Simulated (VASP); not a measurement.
# W3N4H: results and run times by method

The system is a supercell of composition W3N4H. A run at the r²SCAN level (8 atoms, 8×8×8 k mesh) needed 23 min in VASP, with 1 MPI rank on a virtual AMD Turin.

Cell: 8 atoms, edges of 4.157 Å, angles of 90°, 8.98 Å³ per atom. Single points with forces and stress, computed with VASP 6.6.1. Settings: an 8×8×8 k mesh; no spin polarisation.

| Method | Basis | Gap (eV) | Pressure (GPa) | Largest force (eV/Å) | Wall time | Hardware | Notes |
| --- | --- | --- | --- | --- | --- | --- | --- |
| LDA | PAW (H, N, W_sv), 520 eV | none | 10.5 | 0.052 | 2.0 min | 1 MPI rank, AMD EPYC (Zen 5) | also fields on a grid |
| r²SCAN | PAW (H, N, W_sv), 580 eV | none | 21.6 | 0.664 | 23 min | 1 MPI rank, virtual AMD Turin |  |

No cost ratio is given, since the runs differ in hardware and settings. The time of r²SCAN includes a first step with PBE, which took 5.8 min. A busy host probably lengthened the run of r²SCAN.

Each step of the r²SCAN run was launched with `mpirun -np 1 vasp_std > vasp.out`.

Each time is the wall time of a single run on a host shared with other jobs, which makes it rough. The results hold for the settings shown, and need not be converged.
